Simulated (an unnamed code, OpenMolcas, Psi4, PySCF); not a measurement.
# How long does CCSD(T) take for CH5BClN?

CH5BClN (SMILES CNBCl) has 9 atoms, and is taken here as neutral and with spin multiplicity 1. A run at the CCSD(T)/def2-SVP level (85 basis functions) needed 15 s in the unnamed code, on 1 thread of an Arm Neoverse V2.

Neighbour distances include: B–Cl 1.77 Å, C–N 1.44 Å, B–N 1.38 Å, N–H 1.01 Å. Single points, run with the unnamed code. Settings: def2-SVP (85 functions). Each run used 1 thread of an Arm Neoverse V2.

| Method | Energy (hartree) | Correlation energy (hartree) | HOMO–LUMO gap (eV) | Wall time | Notes |
| --- | --- | --- | --- | --- | --- |
| BLYP | −580.69165 | – | 5.95 | 4.8 s |  |
| PBE | −580.40447 | – | 5.95 | 4.8 s |  |
| r²SCAN | −580.65890 | – | 6.59 | 9.9 s |  |
| HF | −579.26520 | – | 15.19 | 1.8 s |  |
| HSE06 | −580.45056 | – | 7.49 | 6.9 s |  |
| PBE0 | −580.46557 | – | 8.28 | 6.0 s |  |
| ωB97M-V | −580.67858 | – | 12.62 | 56 s |  |
| B2PLYP | −580.47922 | – | – | 9.9 s | 8 frozen orbitals |
| MP2 | −579.79652 | −0.53133 | – | 2.2 s | 8 frozen orbitals |
| RPA@PBE | −580.11266 | −0.87803 | – | 9.3 s | 8 frozen orbitals |
| CCSD(T) | −579.85757 | −0.59237 | – | 15 s | 8 frozen orbitals |

With matching settings and hardware, B2PLYP took about 2.1 times as long as PBE, MP2 about 0.45 times and RPA@PBE about 1.9 times. A ratio under one can come from fewer iterations or a quieter host. No ratio to PBE is drawn for r²SCAN or CCSD(T), since the runs differ in settings. MP2 gives 90 % of the correlation energy of CCSD(T).

The geometry is the same as above. Single points, computed with Psi4 1.11. Settings: def2-SVP (85 functions).

| Method | Energy (hartree) | Correlation energy (hartree) | HOMO–LUMO gap (eV) | Dipole (D) | Hardware | Notes |
| --- | --- | --- | --- | --- | --- | --- |
| PBE | −580.40447 | – | 5.95 | 2.86 | 1 thread, Intel Xeon Platinum 8259CL (Cascade Lake) |  |
| r²SCAN | −580.65882 | – | 6.59 | 2.94 | 1 thread, Intel Xeon Platinum 8259CL (Cascade Lake) |  |
| HF | −579.26520 | – | 15.19 | 2.87 | 1 thread, Intel Xeon 6975P-C (Granite Rapids) | also forces |
| HSE06 | −580.49398 | – | 7.50 | 2.90 | 1 thread, Intel Xeon 6975P-C (Granite Rapids) |  |
| DSD-PBEP86 | −580.15195 | – | – | – | 1 thread, AMD EPYC 9R14 (Zen 4) | 8 frozen orbitals; density fitting for correlation |
| MP2 | −579.79652 | −0.53133 | – | – | 1 thread, Intel Xeon 6975P-C (Granite Rapids) | 8 frozen orbitals |
| MP3 | −579.83560 | −0.57040 | – | – | 1 thread, AMD EPYC 9R14 (Zen 4) | 8 frozen orbitals |
| CCSD(T) | −579.85757 | −0.59237 | – | – | 1 thread, Intel Xeon 6975P-C (Granite Rapids) | 8 frozen orbitals |

MP2 gives 90 % of the correlation energy of CCSD(T).

The geometry is the same as above. Single points, run with PySCF 2.14.0. Settings: def2-SVP (85 functions).

| Method | Energy (hartree) | Correlation energy (hartree) | HOMO–LUMO gap (eV) | Dipole (D) | Hardware | Notes |
| --- | --- | --- | --- | --- | --- | --- |
| PBE | −580.40447 | – | 5.95 | 2.86 | 1 thread, Intel Xeon Platinum 8223CL (Skylake/Cascade Lake) |  |
| r²SCAN | −580.65889 | – | 6.59 | 2.94 | 1 thread, Intel Xeon Platinum 8223CL (Skylake/Cascade Lake) |  |
| HF | −579.26520 | – | 15.19 | 2.87 | 1 thread, Intel Xeon at 2.5 GHz (Skylake/Cascade Lake) | also forces |
| PBE0 | −580.46557 | – | 8.28 | 2.91 | 1 thread, Intel Xeon Platinum 8223CL (Skylake/Cascade Lake) |  |
| B2PLYP | −580.47922 | – | – | – | 1 thread, Intel Xeon Platinum 8223CL (Skylake/Cascade Lake) | 8 frozen orbitals |
| CCSD(T) | −579.85757 | −0.59237 | – | – | 1 thread, Intel Xeon Platinum 8223CL (Skylake/Cascade Lake) | 8 frozen orbitals |

At the same numerical settings on the same kind of machine, PBE0 took about as long as PBE, B2PLYP about as long and CCSD(T) about as long.

The geometry is the same as above. Single points, run with OpenMolcas 26.06. Settings: def2-SVP (85 functions). Each run used 1 thread of an AMD EPYC 7R43 (Zen 3).

| Method | Energy (hartree) | Correlation energy (hartree) | HOMO–LUMO gap (eV) | Dipole (D) | Notes |
| --- | --- | --- | --- | --- | --- |
| PBE | −580.40447 | – | 5.95 | 2.86 | also forces |
| r²SCAN | −580.65888 | – | 6.59 | 2.94 | also forces |
| HF | −579.26520 | – | 15.19 | 2.87 | also forces |
| B3LYP | −580.78457 | – | 7.81 | 2.82 | also forces |
| B2PLYP | −580.47922 | – | – | – | 8 frozen orbitals |
| MP2 | −579.79652 | −0.53133 | – | – | 8 frozen orbitals |
| CCSD(T) | −579.85757 | −0.59237 | – | – | 8 frozen orbitals |

MP2 gives 90 % of the correlation energy of CCSD(T).

The CCSD(T) (unnamed code) run was launched with `dft run job.yaml --threads 1 --pin off --max-ram 3480MiB --events-out events.jsonl --progress --plain --runs-dir runs`.

Each time is the wall time of a single run on a host shared with other jobs, which makes it rough. The unnamed code was a development build of December 2026, and later builds may differ in speed. Unless noted, its times include a search for a lower state from other starts. Results belong to these settings; their convergence is not shown here.
